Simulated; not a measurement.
# Timings for AsSe3: PBE, CCSD(T) and more

AsSe3 has 4 atoms, and is taken here with a charge of −1 and with spin multiplicity 1. A run at the CCSD(T)/def2-SVPD level (161 basis functions) finished in 56 s, on 4 threads of an Arm Neoverse V1, building on an earlier run. Every run below took under a minute.

Neighbour distances: As–Se 2.25 Å. Single points, computed with an electronic-structure code. Settings: no search from other starts; started from an earlier run. Hardware for each run: 4 threads of an Arm Neoverse V1.

| Method | Basis | Energy (hartree) | Correlation energy (hartree) | HOMO–LUMO gap (eV) | Wall time | Notes |
| --- | --- | --- | --- | --- | --- | --- |
| BLYP-D4 | def2-TZVPD (225 functions) | −9440.89501 | – | 1.68 | 3.3 s |  |
| PBE-D4 | def2-TZVPD (225 functions) | −9439.31545 | – | 1.72 | 3.8 s | also forces |
| r²SCAN-D4 | def2-TZVPD (225 functions) | −9440.67532 | – | 1.91 | 6.5 s |  |
| HSE06-D4 | def2-TZVPD (225 functions) | −9439.60760 | – | 2.56 | 7.5 s |  |
| PBE0-D4 | def2-TZVPD (225 functions) | −9439.59514 | – | 3.30 | 9.5 s |  |
| CCSD(T) | def2-SVPD (161 functions) | −9433.68875 | −0.98533 | – | 56 s | 36 frozen orbitals |

No ratio to PBE-D4/def2-TZVPD is drawn for the higher levels, since the runs differ in settings.

The CCSD(T)/def2-SVPD run was launched with `dft run in.yaml --threads 4 --pin off --events-out ev --progress --plain --max-ram 4787MiB`.

Each time is the wall time of a single run on a shared host, where other jobs can slow it. The program was a development build of December 2026, and later builds may differ in speed. Results belong to these settings; their convergence is not shown here.
